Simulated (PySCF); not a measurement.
What OLYP and PBE0 cost for C5H6F3N2

C5H6F3N2 (SMILES FC(F)(F)Cc1c[nH+]c[nH]1) has 16 atoms, and is taken here with a charge of +1 and with spin multiplicity 1. An NMR calculation at the PBE0/pcSseg-1 level (200 basis functions) finished in 27 s in PySCF, on 1 thread of an Arm Neoverse V2. Every run below took under a minute.

Neighbour distances include: C–F 1.32 to 1.35 Å, C–N 1.33 to 1.37 Å, C–C 1.37 to 1.54 Å, N–H 1.01 Å. NMR calculations, run with PySCF 2.14.0 (with in-house routines). Settings: density fitting. Each one ran with 1 thread of an Arm Neoverse V2.

Method   Basis                     Mean C shielding (ppm)  Mean H shielding (ppm)  HOMO–LUMO gap (eV)  Wall time  Notes
OLYP     6-31G* (152 functions)    90.9                    25.47                   5.14                16 s       continuum solvent, water
LC-ωPBE  STO-3G (56 functions)     146.1                   25.98                   11.05               11 s
PBE0     pcSseg-1 (200 functions)  73.1                    24.38                   7.00                27 s       also field gradients

No ratio to OLYP/6-31G* is drawn for LC-ωPBE/STO-3G or PBE0/pcSseg-1, since the runs differ in settings.

Times are wall-clock times, each measured once on a host shared with other jobs, which makes it rough. The results hold for the settings shown, and need not be converged.
